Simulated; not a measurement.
What PBE and r²SCAN cost for FeB2

The system is a crystal of composition FeB2. A run at the r²SCAN level (6 atoms, 12×12×6 k mesh) needed 20 s, on 1 thread of an Arm Neoverse V1. Every run below took under five minutes.

Cell: 6 atoms, space group P6_3/mmc, edges of 2.802, 2.802 and 6.729 Å, angles of 90°, 90° and 120°, 7.63 Å³ per atom. Single points with forces and stress, computed with an electronic-structure code. Settings: a 12×12×6 k mesh; no spin polarisation. Each one ran with 1 thread of an Arm Neoverse V1.

Method  Basis        Gap (eV)  Pressure (GPa)  Largest force (eV/Å)  Wall time  Notes
PBE     PAW, 420 eV  none      0.0             0.005                 1.9 min    also bands on a path, DOS, Bader charges, populations and fields on a grid
r²SCAN  PAW, 500 eV  none      −4.6            0.083                 20 s

No cost ratio is given, since the runs differ in settings.

The r²SCAN run was launched with:
    dft run input.yaml --threads 1 --pin off --max-ram 2560MiB --backend cpu --events-out ev --progress --plain --runs-dir out

Times are wall-clock times, each measured once on a shared host, where other jobs can slow it. The times of the program are those of a development build of December 2026. The results hold for the settings shown, and need not be converged.
